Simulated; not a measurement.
How long does B3LYP take for AlGeH6OCl?

AlGeH6OCl has 10 atoms, and is taken here as neutral and with spin multiplicity 1. A geometry optimisation at the B3LYP-D4/def2-SVP level (112 basis functions) took 39 s, on 4 threads of an Intel Xeon 6975P-C (Granite Rapids). Every run below took under a minute.

Neighbour distances at the start include: Ge–Cl 2.21 Å, Al–O 1.71 Å, Ge–H 1.53 to 1.54 Å, Al–H 1.58 Å. No bond of normal length joins GeH3Cl and AlH3O, which come within 2.57 Å. Geometry optimisation, computed with an electronic-structure code. Settings: def2-SVP (112 functions). B3LYP-D4 took 39 s on 4 threads of an Intel Xeon 6975P-C (Granite Rapids). Result: energy −2858.08389 hartree, dipole 1.00 D.

Neighbour distances at the start include: Ge–Cl 2.22 Å, Al–O 1.73 Å, Ge–H 1.54 to 1.55 Å, Al–H 1.59 to 1.61 Å. No bond of normal length joins GeH3Cl and AlH3O, which come within 2.57 Å. Geometry optimisation, run with an electronic-structure code. Settings: def2-SVP (112 functions). PBE took 35 s on 2 threads of an Arm Neoverse V2. Result: energy −2857.24257 hartree, dipole 1.19 D.

The B3LYP-D4 run was launched with:
    dft run input.yaml --threads 4 --pin off --max-ram 5120MiB --backend cpu --events-out ev --progress --plain --runs-dir out

Times are wall-clock times, each measured once on a shared host, where other jobs can slow it. The times of the program are those of a development build of December 2026. Unless noted, its times include a search for a lower state from other starts. The results hold for the settings shown, and need not be converged.
